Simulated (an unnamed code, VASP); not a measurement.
# Timings for Be63C32: PBEsol and HSE06

The system is a supercell of composition Be63C32 with a charge of −2 per cell. A run at the HSE06 level (95 atoms, 1×1×1 shifted k mesh) took 8.5 s in the unnamed code, on one NVIDIA GB200 GPU and 8 threads of an Arm Neoverse V2.

Cell: 95 atoms, edges of 8.621 Å, angles of 90°, 6.75 Å³ per atom. Single point with forces, populations and analysis of states, run with the unnamed code. Settings: plane waves to 420 eV with PAW; a 1×1×1 shifted k mesh; no spin polarisation; symmetry off. HSE06 took 8.5 s on one NVIDIA GB200 GPU and 8 threads of an Arm Neoverse V2. Result: largest force 0.056 eV/Å.

At one k point in this cell, the results of HSE06 may be off.

The cell is the same as above. Single point with forces and stress, run with VASP 6.6.1. Settings: plane waves to 520 eV with PAW (Be, C); a 1×1×1 shifted k mesh; no spin polarisation; symmetry off. Result: largest force 0.069 eV/Å.

The HSE06 run was launched with `dft run in.yaml --threads 8 --pin off --max-ram 118750MiB --runs-dir r --events-out ev --progress --plain --backend cuda --devices 0, --max-vram 170GiB`.

Times are wall-clock times, each measured once on a shared host, where other jobs can slow it. Other jobs may have used the GPU too. The times of the unnamed code are those of a development build of December 2026. The 1×1×1 mesh is coarse, and a denser one would cost more. The results hold for the settings shown, and need not be converged.
